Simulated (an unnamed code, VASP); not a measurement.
# Si24CO46: results and run times by method

The system is a supercell of composition Si24CO46. A run at the HSE06 level (71 atoms, 1×1×1 k mesh) needed 64 s in the unnamed code, on 8 threads of an Intel Xeon 6975P-C (Granite Rapids), building on an earlier run.

Cell: 71 atoms, edges of 10.042, 10.042 and 11.019 Å, angles of 90°, 90° and 120°, 13.55 Å³ per atom. Single points with forces, run with the unnamed code. Settings: a 1×1×1 k mesh; spin-polarised; total moment held. Hardware for each run: 8 threads of an Intel Xeon 6975P-C (Granite Rapids).

| Method | Basis | Gap (eV) | Largest force (eV/Å) | Net moment (μB) | Wall time | Notes |
| --- | --- | --- | --- | --- | --- | --- |
| PBE | PAW (an earlier set), 420 eV | 2.04 | 0.028 | 2.00 | 2.4 s | started from an earlier run |
| r²SCAN | PAW (an earlier set), 500 eV | 2.83 | 0.354 | 2.00 | 12 s |  |
| HSE06 | PAW (an earlier set), 420 eV | 3.78 | 0.461 | 2.00 | 64 s | started from an earlier run; also populations, field gradients and analysis of states |

No ratio to PBE is drawn for r²SCAN or HSE06, since the runs differ in settings. From PBE to HSE06 the gap goes from 2.04 to 3.78 eV.

The cell is the same as above. Single points with forces, stress and populations, computed with VASP 6.6.1. Settings: a 1×1×1 k mesh; spin-polarised; total moment held.

| Method | Basis | Pressure (GPa) | Largest force (eV/Å) | Net moment (μB) | Hardware |
| --- | --- | --- | --- | --- | --- |
| PBE | PAW (C, O, Si), 520 eV | 0.1 | 0.056 | 2.00 | 1 MPI rank, Intel Xeon (Emerald Rapids) |
| r²SCAN | PAW (C, O, Si), 580 eV | −5.0 | 0.335 | 2.00 | 1 × NVIDIA H100 + 4 MPI ranks, AMD EPYC 7R13 (Zen 3) |

The HSE06 run was launched with `dft run input.yaml --threads 8 --pin off --max-ram 19783MiB --backend cpu --events-out ev --progress --plain --runs-dir out`.

Times are wall-clock times, each measured once on a host shared with other jobs, which makes it rough. The unnamed code was a development build of December 2026, and later builds may differ in speed. With spin, its times can include a search for a lower state. Gaps lie between the cell's highest filled and lowest empty level on the k mesh. The 1×1×1 mesh is coarse, and a denser one would cost more. Results belong to these settings; their convergence is not shown here.
